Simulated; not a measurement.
The cost of calculations on Si2N2H7

Si2N2H7 has 11 atoms, and is taken here with a charge of +1 and with spin multiplicity 3, which need not be its ground state. A run at the PBE0/def2-TZVPD level (223 basis functions) needed 17 s, on 2 threads of an Intel Xeon Platinum 8259CL (Cascade Lake). Every run below took under a minute.

Neighbour distances: Si–Si 2.67 Å, Si–N 1.73 to 1.90 Å, Si–H 1.48 Å, N–H 1.02 to 1.03 Å. Single point, computed with an electronic-structure code. Settings: def2-TZVPD (223 functions); unrestricted. PBE0 took 17 s on 2 threads of an Intel Xeon Platinum 8259CL (Cascade Lake). Result: energy −692.04074 hartree.

Another geometry was used too. Neighbour distances: Si–Si 2.73 Å, Si–N 1.74 to 1.89 Å, Si–H 1.45 Å, N–H 1.01 to 1.02 Å. Single point, computed with an electronic-structure code. Settings: def2-SVP (99 functions); unrestricted; no search from other starts. r²SCAN-D4 took 3.0 s on 2 threads of an Intel Xeon Platinum 8259CL (Cascade Lake). Result: energy −691.96924 hartree.

The PBE0/def2-TZVPD run was launched with:
    dft run input.yaml --threads 2 --pin off --max-ram 4350MiB --events-out events.jsonl --progress --plain --runs-dir runs

Each time is the wall time of a single run on a shared host, where other jobs can slow it. The program was a development build of December 2026, and later builds may differ in speed. Unless noted, its times include a search for a lower state from other starts. Results belong to these settings; their convergence is not shown here.
